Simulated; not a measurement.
# C2H7BMg: results and run times by method

C2H7BMg has 11 atoms, and is taken here as neutral and with spin multiplicity 1. A run at the CCSD(T)/def2-SVP level (95 basis functions) finished in 6.3 s, on 2 threads of an Arm Neoverse V1. Every run below took under ten seconds.

Neighbour distances include: Mg–C 2.17 Å, Mg–B 2.68 Å, B–C 1.51 to 1.59 Å, Mg–H 1.70 Å. Single points, run with an electronic-structure code. Each run used 2 threads of an Arm Neoverse V1.

| Method | Basis | Energy (hartree) | Correlation energy (hartree) | HOMO–LUMO gap (eV) | Dipole (D) | Wall time | Notes |
| --- | --- | --- | --- | --- | --- | --- | --- |
| PBE0 | def2-TZVPD (209 functions) | −305.12826 | – | 6.09 | 1.16 | 5.7 s | also forces |
| MP2 | def2-TZVPP (223 functions) | −304.79478 | −0.67039 | – | – | 3.6 s | 4 frozen orbitals |
| CCSD(T) | def2-SVP (95 functions) | −304.42792 | −0.48889 | – | – | 6.3 s | 4 frozen orbitals |

No ratio to PBE0/def2-TZVPD is drawn for MP2/def2-TZVPP or CCSD(T)/def2-SVP, since the runs differ in settings.

Another geometry was used too. Neighbour distances include: Mg–C 2.16 Å, Mg–B 2.26 Å, B–C 1.48 to 1.61 Å, Mg–H 1.63 Å. Single point, run with an electronic-structure code. Settings: def2-SVP (95 functions); no search from other starts. r²SCAN-D4 took 1.9 s on 2 threads of an Arm Neoverse V1. Result: energy −305.08113 hartree.

The CCSD(T)/def2-SVP run was launched with `dft run input.yaml --threads 2 --pin off --max-ram 4350MiB --events-out events.jsonl --progress --plain --runs-dir runs`.

Each time is the wall time of a single run on a host shared with other jobs, which makes it rough. The times of the program are those of a development build of December 2026. Unless noted, its times include a search for a lower state from other starts. The results hold for the settings shown, and need not be converged.
